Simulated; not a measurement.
# The cost of calculations on B4N4H14

B4N4H14 has 22 atoms, and is taken here with a charge of +1 and with spin multiplicity 2. A run at the PBE0-D4/def2-TZVP level (332 basis functions) needed 27 s, on 4 threads of an Arm Neoverse V2. Every run below took under five minutes.

Neighbour distances: B–N 1.57 to 1.62 Å, N–H 1.02 Å, B–H 1.22 to 1.23 Å. Single points, run with an electronic-structure code. Settings: def2-TZVP (332 functions); unrestricted; no search from other starts. Hardware for each run: 4 threads of an Arm Neoverse V2.
- PBE-D4 (started from an earlier run): 9.5 s; energy −326.41667 hartree
- CAM-B3LYP-D4 (started from an earlier run): 71 s; energy −326.66874 hartree
- PBE0-D4: 27 s; energy −326.45264 hartree

No ratio to PBE-D4 is drawn for CAM-B3LYP-D4 or PBE0-D4, because of different settings or a start from an earlier run.

The PBE0-D4 run was launched with `dft run in.yaml --threads 4 --pin off --events-out ev --progress --plain --max-ram 4787MiB`.

Times are wall-clock times, each measured once on a shared host, where other jobs can slow it. The program was a development build of December 2026, and later builds may differ in speed. The results hold for the settings shown, and need not be converged.
